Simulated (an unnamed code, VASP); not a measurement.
# How long does r²SCAN take for Fe3Au?

The system is a crystal of composition Fe3Au. A relaxation of cell and atoms at the r²SCAN+U level (4 atoms, 5×5×5 k mesh) needed 4.0 min in VASP, with 1 MPI rank on an Intel Xeon Platinum 8488C (Sapphire Rapids).

Starting cell: 4 atoms, space group Pm-3m, edges of 3.773 Å, angles of 90°, 13.42 Å³ per atom. Relaxation of cell and atoms, computed with the unnamed code. Further output: populations. Settings: plane waves to 420 eV with PAW; a 12×12×12 k mesh; spin-polarised; PBE. Result: relaxed volume 13.40 Å³/atom, no gap, net moment 7.95 μB.

Starting cell: 4 atoms, space group Pm-3m, edges of 3.979 Å, angles of 90°, 15.75 Å³ per atom. Relaxation of cell and atoms, computed with VASP 6.6.1. Settings: plane waves to 600 eV with PAW (Au, Fe); a 5×5×5 k mesh; no spin polarisation. r²SCAN+U (U = 6.77 eV on Fe) took 4.0 min with 1 MPI rank on an Intel Xeon Platinum 8488C (Sapphire Rapids). Result: relaxed volume 12.89 Å³/atom, no gap.

The time of r²SCAN+U includes a first step with PBE, which took 29 s.

Each step of the r²SCAN+U run was launched with `mpirun -np 1 vasp_std > vasp.out`.

Each time is the wall time of a single run on a shared host, where other jobs can slow it. The unnamed code was a development build of December 2026. Results belong to these settings; their convergence is not shown here.
